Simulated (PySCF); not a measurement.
# What mPW1PW91 and PBE0 cost for C2H13BGe2O2Si

C2H13BGe2O2Si (SMILES CO[B](OC)[GeH]([SiH3])[GeH3]) has 21 atoms, and is taken here as neutral and with spin multiplicity 1. An NMR calculation at the PBE0/pcSseg-1 level (256 basis functions) finished in 76 s in PySCF, on 1 thread of an Arm Neoverse V1. Every run below took under five minutes.

Neighbour distances include: Ge–Ge 2.42 Å, Ge–Si 2.38 Å, B–Ge 2.08 Å, C–O 1.40 to 1.41 Å. NMR calculations, computed with PySCF 2.14.0 (with in-house routines). Settings: pcSseg-1 (256 functions); density fitting. Hardware for each run: 1 thread of an Arm Neoverse V1.
- PBE0 (also field gradients): 76 s; mean C shielding 129.8 ppm, mean H shielding 27.63 ppm, HOMO–LUMO gap 7.41 eV
- mPW1PW91: 67 s; mean C shielding 128.8 ppm, mean H shielding 27.69 ppm, HOMO–LUMO gap 7.43 eV

No cost ratio is given, since the runs differ in settings.

Times are wall-clock times, each measured once on a shared host, where other jobs can slow it. The results hold for the settings shown, and need not be converged.
